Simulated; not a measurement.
# The cost of calculations on SiN2H

SiN2H (SMILES N1=[Si]N1) has 4 atoms, and is taken here as neutral and with spin multiplicity 2. A run at the CCSD(T)/def2-TZVPP level (118 basis functions) needed 29 s, on 1 thread of an Arm Neoverse V2. Every run below took under a minute.

Neighbour distances: Si–N 1.73 to 1.78 Å, N–N 1.37 Å, N–H 1.01 Å. Single points, run with an electronic-structure code. Settings: unrestricted. Each one ran with 1 thread of an Arm Neoverse V2.

| Method | Basis | Energy (hartree) | Wall time | Notes |
| --- | --- | --- | --- | --- |
| r²SCAN-D4 | def2-SVP (51 functions) | −399.22341 | 1.8 s | no search from other starts |
| HF | STO-3G (20 functions) | −393.56876 | 0.10 s |  |

No ratio is drawn from the two times, since the runs differ in settings.

Neighbour distances at the start: Si–N 1.73 to 1.78 Å, N–N 1.37 Å, N–H 1.01 Å. Geometry optimisation, computed with an electronic-structure code. Settings: def2-TZVP (105 functions); unrestricted. PBE0 took 15 s on 1 thread of an AMD EPYC 9R45 (Zen 5). Result: energy −399.30047 hartree, dipole 2.03 D.

Another geometry was used too. Neighbour distances: Si–N 1.78 to 1.81 Å, N–N 1.38 Å, N–H 1.03 Å. Single point, computed with an electronic-structure code. Settings: def2-TZVPP (118 functions); unrestricted. CCSD(T) (7 frozen orbitals) took 29 s on 1 thread of an Arm Neoverse V2. Result: energy −398.88704 hartree, correlation energy −0.52337 hartree.

The CCSD(T)/def2-TZVPP run was launched with `dft run input.yaml --threads 1 --pin off --max-ram 2610MiB --events-out events.jsonl --progress --plain --runs-dir runs`.

Each time is the wall time of a single run on a host shared with other jobs, which makes it rough. The times of the program are those of a development build of December 2026. Unless noted, its times include a search for a lower state from other starts. The results hold for the settings shown, and need not be converged.
